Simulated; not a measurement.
# CBrClFSi at 2 levels of theory: results, times and hardware

CBrClFSi (SMILES F[Si](Cl)=[C+]Br) has 5 atoms, and is taken here with a charge of +1 and with spin multiplicity 1. A run at the r²SCAN-D4/def2-SVP level (96 basis functions) took 2.6 s, on 1 thread of an Arm Neoverse V2. Every run below took under ten seconds.

Neighbour distances: C–Br 1.77 Å, Si–Cl 1.92 Å, Si–F 1.58 Å, Si–C 1.83 Å. Single points, run with an electronic-structure code. Each one ran with 1 thread of an Arm Neoverse V2.

| Method | Basis | Energy (hartree) | Wall time | Notes |
| --- | --- | --- | --- | --- |
| r²SCAN-D4 | def2-SVP (96 functions) | −3460.66090 | 2.6 s | no search from other starts |
| HF | STO-3G (46 functions) | −3419.96991 | 0.32 s |  |

No cost ratio is given, since the runs differ in settings.

The r²SCAN-D4/def2-SVP run was launched with `dft run input.yaml --threads 1 --pin off --max-ram 2610MiB --events-out events.jsonl --progress --plain --runs-dir runs`.

Each time is the wall time of a single run on a shared host, where other jobs can slow it. The times of the program are those of a development build of December 2026. Unless noted, its times include a search for a lower state from other starts. Results belong to these settings; their convergence is not shown here.
